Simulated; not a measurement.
SnTe2: results and run times by method

SnTe2 has 3 atoms, and is taken here as neutral and with spin multiplicity 5, which need not be its ground state. A run at the RPA@PBE/def2-TZVP level (150 basis functions) took 6.0 s, on 4 threads of an Arm Neoverse V2, building on an earlier run. Every run below took under a minute.

Neighbour distances: Sn–Te 2.83 Å. Single points, computed with an electronic-structure code. Settings: unrestricted; no search from other starts. Each run used 4 threads of an Arm Neoverse V2.

Method      Basis                      Energy (hartree)  Correlation energy (hartree)  Wall time  Notes
PBE-D4      def2-TZVP (150 functions)  −750.34707        –                             2.5 s      core potential; started from an earlier run
revPBE-D4   def2-TZVP (150 functions)  −750.50258        –                             2.5 s      core potential; started from an earlier run
r²SCAN-D4   def2-TZVP (150 functions)  −750.64257        –                             8.5 s      core potential; started from an earlier run
HF          STO-3G (81 functions)      −19057.57782      –                             3.8 s
PBE0-D4     def2-TZVP (150 functions)  −750.37859        –                             9.5 s      core potential; started from an earlier run
r²SCAN0-D4  def2-TZVP (150 functions)  −750.55445        –                             29 s       core potential; started from an earlier run
PBE-QIDH    def2-TZVP (150 functions)  −749.83481        –                             21 s       12 frozen orbitals; core potential; started from an earlier run
MP2         def2-TZVP (150 functions)  −748.54380        −1.15454                      8.0 s      12 frozen orbitals; core potential; started from an earlier run
RPA@PBE     def2-TZVP (150 functions)  −748.85309        −1.53538                      6.0 s      12 frozen orbitals; core potential; started from an earlier run

No ratio to PBE-D4/def2-TZVP is drawn for the higher levels, because of a start from an earlier run.

The RPA@PBE/def2-TZVP run was launched with:
    dft run in.yaml --threads 4 --pin off --events-out ev --progress --plain --max-ram 3916MiB

Each time is the wall time of a single run on a shared host, where other jobs can slow it. The times of the program are those of a development build of December 2026. Results belong to these settings; their convergence is not shown here.
